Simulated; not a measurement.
Timings for CHFNaSe: HF and r²SCAN

CHFNaSe (SMILES F[C][Se].[NaH]) has 5 atoms, and is taken here as neutral and with spin multiplicity 2. A run at the r²SCAN-D4/def2-SVP level (80 basis functions) took 6.0 s, on 1 thread of an Arm Neoverse V2.

Neighbour distances: C–Se 1.73 Å, C–F 1.34 Å, Na–H 1.61 Å. No bond of normal length joins CFSe and NaH, which come within 2.75 Å. Single points, computed with an electronic-structure code. Settings: unrestricted. Each run used 1 thread of an Arm Neoverse V2.

Method     Basis                    Energy (hartree)  Wall time  Notes
r²SCAN-D4  def2-SVP (80 functions)  −2701.68733       6.0 s      no search from other starts
HF         STO-3G (38 functions)    −2669.22153       1.9 s

No cost ratio is given, since the runs differ in settings. ⟨S²⟩ of the unrestricted determinant reaches 1.39, against 0.75 for a pure spin state.

The r²SCAN-D4/def2-SVP run was launched with:
    dft run input.yaml --threads 1 --pin off --max-ram 2610MiB --events-out events.jsonl --progress --plain --runs-dir runs

Times are wall-clock times, each measured once on a host shared with other jobs, which makes it rough. The times of the program are those of a development build of December 2026. Unless noted, its times include a search for a lower state from other starts. The results hold for the settings shown, and need not be converged.
